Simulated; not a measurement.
# What LDA and CCSD(T) cost for GaAlSiH4S

GaAlSiH4S has 8 atoms, and is taken here as neutral and with spin multiplicity 1. A run at the CCSD(T)/def2-TZVPP level (230 basis functions) needed 2.6 min, on 2 threads of an Arm Neoverse V1. Every run below took under five minutes.

Neighbour distances include: Ga–S 2.25 Å, Ga–Si 2.41 Å, Ga–Al 3.03 Å, Al–S 2.19 Å. Single points, computed with an electronic-structure code. Each one ran with 2 threads of an Arm Neoverse V1.

| Method | Basis | Energy (hartree) | Correlation energy (hartree) | HOMO–LUMO gap (eV) | Dipole (D) | Wall time | Notes |
| --- | --- | --- | --- | --- | --- | --- | --- |
| LDA | def2-TZVPP (230 functions) | −2850.83876 | – | 3.10 | – | 2.4 s |  |
| BLYP-D4 | def2-TZVPP (230 functions) | −2857.54605 | – | 3.20 | – | 4.6 s |  |
| B97M-V | def2-TZVPP (230 functions) | −2856.87449 | – | 3.48 | – | 19 s |  |
| r²SCAN-D4 | def2-TZVPP (230 functions) | −2857.38116 | – | 3.55 | 1.41 | 11 s | also forces |
| BHLYP-D4 | def2-TZVPP (230 functions) | −2857.45373 | – | 6.57 | – | 8.0 s |  |
| HSE06-D4 | def2-TZVPP (230 functions) | −2856.82893 | – | 4.14 | – | 8.0 s |  |
| PBE0-D4 | def2-TZVPP (230 functions) | −2856.84990 | – | 4.89 | – | 7.5 s |  |
| PBE-QIDH | def2-TZVPP (230 functions) | −2856.24233 | – | – | – | 12 s | 24 frozen orbitals |
| MP2 | def2-QZVPP (419 functions) | −2854.99108 | −0.86922 | – | – | 37 s | 24 frozen orbitals |
| RPA@PBE | def2-TZVPP (230 functions) | −2855.00927 | −1.02853 | – | – | 9.0 s | 24 frozen orbitals |
| CCSD(T) | def2-TZVPP (230 functions) | −2854.71970 | −0.66405 | – | – | 2.6 min | 24 frozen orbitals |

At the same numerical settings on the same kind of machine, PBE-QIDH/def2-TZVPP took about 4.9 times as long as LDA/def2-TZVPP, RPA@PBE/def2-TZVPP about 3.8 times and CCSD(T)/def2-TZVPP about 66 times. No ratio to LDA/def2-TZVPP is drawn for r²SCAN-D4/def2-TZVPP or MP2/def2-QZVPP, since the runs differ in settings.

The CCSD(T)/def2-TZVPP run was launched with `dft run in.yaml --threads 2 --pin off --events-out ev --progress --plain --max-ram 4352MiB`.

Times are wall-clock times, each measured once on a host shared with other jobs, which makes it rough. The program was a development build of December 2026, and later builds may differ in speed. Unless noted, its times include a search for a lower state from other starts. Results belong to these settings; their convergence is not shown here.
